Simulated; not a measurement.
# C5H8S: results and run times by method

C5H8S (SMILES C=CC=C(C)S) has 14 atoms, and is taken here as neutral and with spin multiplicity 1. A run at the CCSD(T)/def2-SVP level (128 basis functions) needed 27 s, on 2 threads of an Arm Neoverse V2. Every run below took under a minute.

Neighbour distances: C–S 1.77 Å, C–C 1.34 to 1.50 Å, S–H 1.35 Å, C–H 1.09 to 1.10 Å. Single points, computed with an electronic-structure code. Hardware for each run: 2 threads of an Arm Neoverse V2.
- MP2 (def2-TZVPP, 309 functions; 10 frozen orbitals): 14 s; energy −592.57224 hartree, correlation energy −1.00092 hartree
- CCSD(T) (def2-SVP, 128 functions; 10 frozen orbitals): 27 s; energy −592.12929 hartree, correlation energy −0.90963 hartree

No ratio is drawn from the two times, since the runs differ in settings.

Another geometry was used too. Neighbour distances: C–S 1.77 Å, C–C 1.33 to 1.50 Å, S–H 1.33 Å, C–H 1.08 to 1.09 Å. Single point, computed with an electronic-structure code. Settings: def2-SVP (128 functions); no search from other starts. r²SCAN-D4 took 2.8 s on 2 threads of an Arm Neoverse V2. Result: energy −593.08473 hartree, HOMO–LUMO gap 3.72 eV.

The CCSD(T)/def2-SVP run was launched with `dft run input.yaml --threads 2 --pin off --max-ram 5220MiB --events-out events.jsonl --progress --plain --runs-dir runs`.

Each time is the wall time of a single run on a shared host, where other jobs can slow it. The times of the program are those of a development build of December 2026. Unless noted, its times include a search for a lower state from other starts. The results hold for the settings shown, and need not be converged.
